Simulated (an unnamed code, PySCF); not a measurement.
# C2H5NOSi at 4 levels of theory: results, times and hardware

C2H5NOSi (SMILES [SiH3]OC1C=N1) has 10 atoms, and is taken here as neutral and with spin multiplicity 1. An NMR calculation at the PBE0/pcSseg-1 level (117 basis functions) needed 11 s in PySCF, on 1 thread of an Arm Neoverse V1.

Neighbour distances include: Si–O 1.63 Å, C–O 1.36 Å, C–N 1.26 to 1.48 Å, C–C 1.45 Å. NMR calculations, computed with PySCF 2.14.0 (with in-house routines). Settings: density fitting.
- PBE (pcSseg-1, 117 functions; also field gradients and a triplet excitation): 12 s on 1 thread of an Arm Neoverse V2; mean C shielding 56.4 ppm, mean H shielding 25.62 ppm, HOMO–LUMO gap 3.77 eV
- PBE0 (pcSseg-1, 117 functions; also field gradients): 11 s on 1 thread of an Arm Neoverse V1; mean C shielding 61.2 ppm, mean H shielding 25.81 ppm, HOMO–LUMO gap 6.34 eV
- WP04 (6-31G, 59 functions): 3.0 s on 1 thread of an Arm Neoverse V2; mean C shielding 72.5 ppm, mean H shielding 27.79 ppm, HOMO–LUMO gap 5.10 eV

No ratio to PBE/pcSseg-1 is drawn for PBE0/pcSseg-1 or WP04/6-31G, since the runs differ in hardware or settings.

Another geometry was used too. Neighbour distances include: Si–O 1.62 Å, C–O 1.37 Å, C–N 1.26 to 1.48 Å, C–C 1.45 Å. Single point, computed with the unnamed code. Settings: def2-SVP (99 functions); no search from other starts. r²SCAN-D4 result: energy −498.22831 hartree.

The r²SCAN-D4/def2-SVP run was launched with `dft run input.yaml --threads 2 --pin off --max-ram 4350MiB --events-out events.jsonl --progress --plain --runs-dir runs`.

Each time is the wall time of a single run on a host shared with other jobs, which makes it rough. The unnamed code was a development build of December 2026. Results belong to these settings; their convergence is not shown here.
